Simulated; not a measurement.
# Timings for Mg4Se3S: PBE and r²SCAN

The system is a crystal of composition Mg4Se3S. A run at the r²SCAN level (8 atoms, 6×6×6 k mesh) needed 43 s, on 2 threads of an Arm Neoverse V1. Every run below took under a minute.

Cell: 8 atoms, space group I-42m, edges of 7.192 Å, angles of 131.8°, 131.8° and 70.6°, 25.34 Å³ per atom. Single points with forces, stress and bands on a path, run with an electronic-structure code. Settings: a 6×6×6 k mesh; no spin polarisation. Each run used 2 threads of an Arm Neoverse V1.
- PBE (plane waves to 420 eV with PAW): 19 s; gap 2.78 eV, pressure 1.1 GPa, largest force 0.025 eV/Å
- r²SCAN (plane waves to 500 eV with PAW): 43 s; gap 3.45 eV, pressure 0.0 GPa, largest force 0.005 eV/Å

No cost ratio is given, since the runs differ in settings.

The r²SCAN run was launched with `dft run input.yaml --threads 2 --pin off --max-ram 3686MiB --backend cpu --events-out ev --progress --plain --runs-dir out`.

Times are wall-clock times, each measured once on a shared host, where other jobs can slow it. The program was a development build of December 2026, and later builds may differ in speed. Gaps are read on the k mesh, which can miss the band edges. The results hold for the settings shown, and need not be converged.
